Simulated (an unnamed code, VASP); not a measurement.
# HfRh2Sn: results and run times by method

The system is a crystal of composition HfRh2Sn. A relaxation of cell and atoms at the r²SCAN level (4 atoms, 12×12×12 k mesh) took 2.8 min in the unnamed code, on 1 thread of an Arm Neoverse V1.

Starting cell: 4 atoms, space group Fm-3m, edges of 4.600 Å, angles of 60°, 17.21 Å³ per atom. Relaxation of cell and atoms, computed with the unnamed code. Settings: plane waves to 500 eV with PAW; a 12×12×12 k mesh; no spin polarisation. r²SCAN took 2.8 min on 1 thread of an Arm Neoverse V1. Result: relaxed volume 16.80 Å³/atom, no gap.

The cell is the same as at the start above. Single point, run with VASP 6.6.1. Settings: plane waves to 500 eV with PAW (Hf_pv, Rh_pv, Sn_d); a 6×6×6 k mesh; no spin polarisation; PBE. Result: no gap, pressure −0.5 GPa.

The r²SCAN run was launched with `dft run input.yaml --threads 1 --pin off --max-ram 2560MiB --backend cpu --events-out ev --progress --plain --runs-dir out`.

Each time is the wall time of a single run on a host shared with other jobs, which makes it rough. The unnamed code was a development build of December 2026, and later builds may differ in speed. Results belong to these settings; their convergence is not shown here.
